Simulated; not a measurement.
# What PBE and PBE0 cost for C4H12MoN2O2

C4H12MoN2O2 has 21 atoms, and is taken here as neutral and with spin multiplicity 3, which need not be its ground state. A run at the PBE0-D4/def2-TZVP level (360 basis functions) finished in 20 s, on one NVIDIA H100 GPU and 2 threads of an AMD EPYC 7R13 (Zen 3). Every run below took under a minute.

Neighbour distances: Mo–O 1.72 Å, Mo–N 1.95 Å, C–N 1.45 Å, C–H 1.11 to 1.12 Å. Single points, run with an electronic-structure code. Settings: def2-TZVP (360 functions); unrestricted; no search from other starts; core potential. Each one ran with one NVIDIA H100 GPU and 2 threads of an AMD EPYC 7R13 (Zen 3).

| Method | Energy (hartree) | Wall time | Notes |
| --- | --- | --- | --- |
| PBE-D4 | −487.56172 | 14 s | started from an earlier run |
| r²SCAN-D4 | −487.82129 | 15 s | started from an earlier run |
| PBE0-D4 | −487.50776 | 20 s |  |

No ratio to PBE-D4 is drawn for r²SCAN-D4 or PBE0-D4, because of different settings or a start from an earlier run.

The PBE0-D4 run was launched with `dft run in.yaml --threads 2 --pin off --events-out ev --progress --plain --max-ram 32768MiB --backend cuda --devices 0, --max-vram 18GiB`.

Each time is the wall time of a single run on a shared host, where other jobs can slow it. Other jobs may have used the GPU too. The program was a development build of December 2026, and later builds may differ in speed. The results hold for the settings shown, and need not be converged.
